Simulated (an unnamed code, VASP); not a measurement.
# Timings for BaTaS3: PBE, PBE0 and more

The system is a crystal of composition BaTaS3. A run at the PBE0 level (10 atoms, 2×2×2 k mesh) finished in 23 min in VASP, with 1 MPI rank on an Intel Xeon Platinum 8375C (Ice Lake).

Starting cell: 10 atoms, space group P6_3/mmc, edges of 6.946, 6.946 and 5.707 Å, angles of 90°, 90° and 120°, 23.84 Å³ per atom. Relaxations of cell and atoms, computed with the unnamed code. Settings: a 6×6×8 k mesh; no spin polarisation. Hardware for each run: 1 thread of an Arm Neoverse V2.

| Method | Basis | Relaxed volume (Å³/atom) | Gap (eV) |
| --- | --- | --- | --- |
| PBE-D3(BJ) | PAW, 420 eV | 22.70 | none |
| r²SCAN | PAW, 500 eV | 23.68 | none |

Another cell: 10 atoms, space group P6_3/mmc, edges of 6.924, 6.924 and 5.809 Å, angles of 90°, 90° and 120°, 24.12 Å³ per atom. Single point with forces and stress, computed with VASP 6.6.1. Settings: plane waves to 400 eV with PAW (Ba_sv, S, Ta_pv); a 2×2×2 k mesh; no spin polarisation. PBE0 (PRECFOCK = Fast) took 23 min with 1 MPI rank on an Intel Xeon Platinum 8375C (Ice Lake). Result: no gap, pressure −1.8 GPa, largest force 0.179 eV/Å.

The time of PBE0 includes a first step with PBE, which took 56 s.

Each step of the PBE0 run was launched with `mpirun -np 1 vasp_std > vasp.out`.

Each time is the wall time of a single run on a shared host, where other jobs can slow it. The unnamed code was a development build of December 2026. The 2×2×2 mesh is coarse, and a denser one would cost more. Results belong to these settings; their convergence is not shown here.
